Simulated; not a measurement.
# C5H6BrClO at 2 levels of theory: results, times and hardware

C5H6BrClO (SMILES ClCC1COC=C1Br) has 14 atoms, and is taken here as neutral and with spin multiplicity 1. A run at the r²SCAN-D4/def2-SVP level (164 basis functions) needed 2.2 s, on 4 threads of an Arm Neoverse V2. Every run below took under ten seconds.

Neighbour distances include: C–Br 1.87 Å, C–Cl 1.79 Å, C–O 1.35 to 1.43 Å, C–C 1.33 to 1.54 Å. Single points, computed with an electronic-structure code. Each one ran with 4 threads of an Arm Neoverse V2.

| Method | Basis | Energy (hartree) | Wall time | Notes |
| --- | --- | --- | --- | --- |
| r²SCAN-D4 | def2-SVP (164 functions) | −3302.84866 | 2.2 s | no search from other starts |
| HF | STO-3G (63 functions) | −3263.60632 | 0.28 s |  |

No cost ratio is given, since the runs differ in settings.

The r²SCAN-D4/def2-SVP run was launched with `dft run input.yaml --threads 4 --pin off --max-ram 7830MiB --events-out events.jsonl --progress --plain --runs-dir runs`.

Times are wall-clock times, each measured once on a host shared with other jobs, which makes it rough. The program was a development build of December 2026, and later builds may differ in speed. Unless noted, its times include a search for a lower state from other starts. The results hold for the settings shown, and need not be converged.
